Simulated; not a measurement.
# How long does CCSD(T) take for B10Sb?

B10Sb has 11 atoms, and is taken here with a charge of +1 and with spin multiplicity 1. A run at the CCSD(T)/def2-SVP level (166 basis functions) finished in 59 s, on 4 threads of an Arm Neoverse V2, building on an earlier run. Every run below took under five minutes.

Neighbour distances: B–Sb 2.19 to 2.53 Å, B–B 1.53 to 1.95 Å. Single points, computed with an electronic-structure code. Settings: no search from other starts. Hardware for each run: 4 threads of an Arm Neoverse V2.

| Method | Basis | Energy (hartree) | Correlation energy (hartree) | HOMO–LUMO gap (eV) | Wall time | Notes |
| --- | --- | --- | --- | --- | --- | --- |
| BLYP-D4 | def2-TZVP (360 functions) | −488.24360 | – | 1.35 | 7.0 s | core potential; started from an earlier run |
| PBE-D4 | def2-TZVP (360 functions) | −488.01041 | – | 1.39 | 7.0 s | core potential; started from an earlier run; also forces |
| r²SCAN-D4 | def2-TZVP (360 functions) | −488.31502 | – | 1.51 | 11 s | core potential; started from an earlier run |
| HF | STO-3G (77 functions) | −6494.49491 | – | 6.27 | 0.60 s |  |
| BHLYP-D4 | def2-TZVP (360 functions) | −488.14745 | – | 3.71 | 15 s | core potential; started from an earlier run |
| PBE0-D4 | def2-TZVP (360 functions) | −488.03949 | – | 2.56 | 14 s | core potential; started from an earlier run |
| ωB97X-V | def2-TZVP (360 functions) | −488.23855 | – | 5.77 | 26 s | core potential; started from an earlier run |
| MP2 | def2-TZVP (360 functions) | −486.94169 | −1.33631 | – | 17 s | 14 frozen orbitals; core potential; started from an earlier run |
| CCSD(T) | def2-SVP (166 functions) | −486.38181 | −1.04705 | – | 59 s | 14 frozen orbitals; core potential; started from an earlier run |

No ratio to PBE-D4/def2-TZVP is drawn for the higher levels, since the runs differ in settings.

The CCSD(T)/def2-SVP run was launched with `dft run in.yaml --threads 4 --pin off --events-out ev --progress --plain --max-ram 4787MiB`.

Each time is the wall time of a single run on a host shared with other jobs, which makes it rough. The program was a development build of December 2026, and later builds may differ in speed. Results belong to these settings; their convergence is not shown here.
